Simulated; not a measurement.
The cost of calculations on CH9BGeOSi

CH9BGeOSi (SMILES B[SiH2][GeH2][O]C) has 14 atoms, and is taken here as neutral and with spin multiplicity 1. A run at the CCSD(T)/def2-SVP level (137 basis functions) finished in 66 s, on 2 threads of an Intel Xeon at 2.5 GHz (Skylake/Cascade Lake). Every run below took under five minutes.

Neighbour distances include: Ge–Si 2.42 Å, Ge–O 1.85 Å, B–Si 2.01 Å, C–O 1.36 Å. Single points, run with an electronic-structure code. Each run used 2 threads of an Intel Xeon at 2.5 GHz (Skylake/Cascade Lake).

Method   Basis                       Energy (hartree)  Correlation energy (hartree)  Wall time  Notes
MP2      def2-TZVPP (309 functions)  −2507.88740       −0.91635                      37 s       17 frozen orbitals
CCSD(T)  def2-SVP (137 functions)    −2507.28444       −0.84599                      66 s       17 frozen orbitals

No cost ratio is given, since the runs differ in settings.

Another geometry was used too. Neighbour distances include: Ge–Si 2.39 Å, Ge–O 1.79 Å, B–Si 1.94 Å, C–O 1.40 Å. Single point, computed with an electronic-structure code. Settings: def2-SVP (137 functions); no search from other starts. r²SCAN-D4 took 8.4 s on 2 threads of an Intel Xeon at 2.5 GHz (Skylake/Cascade Lake). Result: energy −2509.46615 hartree, HOMO–LUMO gap 2.80 eV.

The CCSD(T)/def2-SVP run was launched with:
    dft run input.yaml --threads 2 --pin off --max-ram 5220MiB --events-out events.jsonl --progress --plain --runs-dir runs

Times are wall-clock times, each measured once on a host shared with other jobs, which makes it rough. The program was a development build of December 2026, and later builds may differ in speed. Unless noted, its times include a search for a lower state from other starts. Results belong to these settings; their convergence is not shown here.
